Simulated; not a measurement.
# C2FLiZn: results and run times by method

C2FLiZn has 5 atoms, and is taken here as neutral and with spin multiplicity 1. A run at the CCSD(T)/def2-TZVP level (155 basis functions) finished in 3.1 min, on 1 thread of an Intel Xeon at 2.5 GHz (Skylake/Cascade Lake). Every run below took under five minutes.

Neighbour distances: Li–Zn 2.54 Å, C–F 1.35 Å, C–C 1.21 Å, Li–C 1.92 Å. Single points, run with an electronic-structure code. Each run used 1 thread of an Intel Xeon at 2.5 GHz (Skylake/Cascade Lake).

| Method | Basis | Energy (hartree) | Wall time | Notes |
| --- | --- | --- | --- | --- |
| r²SCAN-D4 | def2-SVP (82 functions) | −1962.34360 | 4.5 s | no search from other starts |
| HF | STO-3G (38 functions) | −1937.32184 | 4.8 s |  |

No cost ratio is given, since the runs differ in settings.

Another geometry was used too. Neighbour distances: Li–Zn 2.89 Å, C–F 1.29 Å, C–C 1.23 Å, Li–C 1.89 Å. Single point, run with an electronic-structure code. Settings: def2-TZVP (155 functions). CCSD(T) (8 frozen orbitals) took 3.1 min on 1 thread of an Intel Xeon at 2.5 GHz (Skylake/Cascade Lake). Result: energy −1961.62439 hartree, correlation energy −1.21789 hartree.

The CCSD(T)/def2-TZVP run was launched with `dft run input.yaml --threads 1 --pin off --max-ram 2610MiB --events-out events.jsonl --progress --plain --runs-dir runs`.

Times are wall-clock times, each measured once on a host shared with other jobs, which makes it rough. The times of the program are those of a development build of December 2026. Unless noted, its times include a search for a lower state from other starts. The results hold for the settings shown, and need not be converged.
